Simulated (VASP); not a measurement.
# What PBEsol and r²SCAN cost for Ti4AgCu

The system is a crystal of composition Ti4AgCu. A relaxation of cell and atoms at the r²SCAN level (6 atoms, 12×12×4 k mesh) finished in 4.1 h in VASP, with 1 MPI rank on an Intel Xeon.

Starting cell: 6 atoms, space group P4/mmm, edges of 2.934, 2.934 and 11.255 Å, angles of 90°, 16.14 Å³ per atom. Relaxations of cell and atoms, run with VASP 6.6.1. Settings: no spin polarisation.
- PBEsol (plane waves to 600 eV with PAW (Ag, Cu, Ti_sv); 9×9×3 mesh): 21 min with 1 MPI rank on an Intel Xeon Platinum 8259CL (Cascade Lake); relaxed volume 15.71 Å³/atom, no gap
- r²SCAN (plane waves to 660 eV with PAW (Ag, Cu, Ti_sv); 12×12×4 mesh): 4.1 h with 1 MPI rank on an Intel Xeon; relaxed volume 16.19 Å³/atom, no gap

No cost ratio is given, since the runs differ in hardware and settings. The time of r²SCAN includes a first relaxation with PBE, which took 2.2 h.

Each step of the r²SCAN run was launched with `mpirun -np 1 vasp_std > vasp.out`.

Times are wall-clock times, each measured once on a host shared with other jobs, which makes it rough. The results hold for the settings shown, and need not be converged.
